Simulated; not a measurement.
# What HF and r²SCAN cost for CH4GeNZn

CH4GeNZn has 8 atoms, and is taken here with a charge of +1 and with spin multiplicity 1. A run at the r²SCAN-D4/def2-SVP level (111 basis functions) took 1.1 s, on 2 threads of an Intel Xeon 6975P-C (Granite Rapids).

Neighbour distances include: Ge–C 2.09 Å, Zn–N 2.08 Å, C–N 1.27 Å, Ge–H 1.78 Å. Single points, computed with an electronic-structure code. Each one ran with 2 threads of an Intel Xeon 6975P-C (Granite Rapids).
- r²SCAN-D4 (def2-SVP, 111 functions; no search from other starts): 1.1 s; energy −3950.69044 hartree, HOMO–LUMO gap 2.20 eV
- HF (STO-3G, 50 functions): 1.4 s; energy −3902.19817 hartree

No cost ratio is given, since the runs differ in settings.

The r²SCAN-D4/def2-SVP run was launched with `dft run input.yaml --threads 2 --pin off --max-ram 4350MiB --events-out events.jsonl --progress --plain --runs-dir runs`.

Times are wall-clock times, each measured once on a host shared with other jobs, which makes it rough. The program was a development build of December 2026, and later builds may differ in speed. Unless noted, its times include a search for a lower state from other starts. Results belong to these settings; their convergence is not shown here.
